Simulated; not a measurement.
# Timings for C5H8SSe: HF and r²SCAN

C5H8SSe (SMILES CC(=S)C=CC[SeH]) has 15 atoms, and is taken here as neutral and with spin multiplicity 1. A run at the r²SCAN-D4/def2-SVP level (160 basis functions) finished in 2.8 s, on 4 threads of an Arm Neoverse V1. Every run below took under ten seconds.

Neighbour distances include: C–Se 2.00 Å, C–S 1.64 Å, C–C 1.34 to 1.49 Å, Se–H 1.45 Å. Single points, run with an electronic-structure code. Each run used 4 threads of an Arm Neoverse V1.
- r²SCAN-D4 (def2-SVP, 160 functions; no search from other starts): 2.8 s; energy −2994.34721 hartree
- HF (STO-3G, 60 functions): 0.40 s; energy −2958.33568 hartree

No ratio is drawn from the two times, since the runs differ in settings.

The r²SCAN-D4/def2-SVP run was launched with `dft run input.yaml --threads 4 --pin off --max-ram 7830MiB --events-out events.jsonl --progress --plain --runs-dir runs`.

Times are wall-clock times, each measured once on a shared host, where other jobs can slow it. The times of the program are those of a development build of December 2026. Unless noted, its times include a search for a lower state from other starts. Results belong to these settings; their convergence is not shown here.
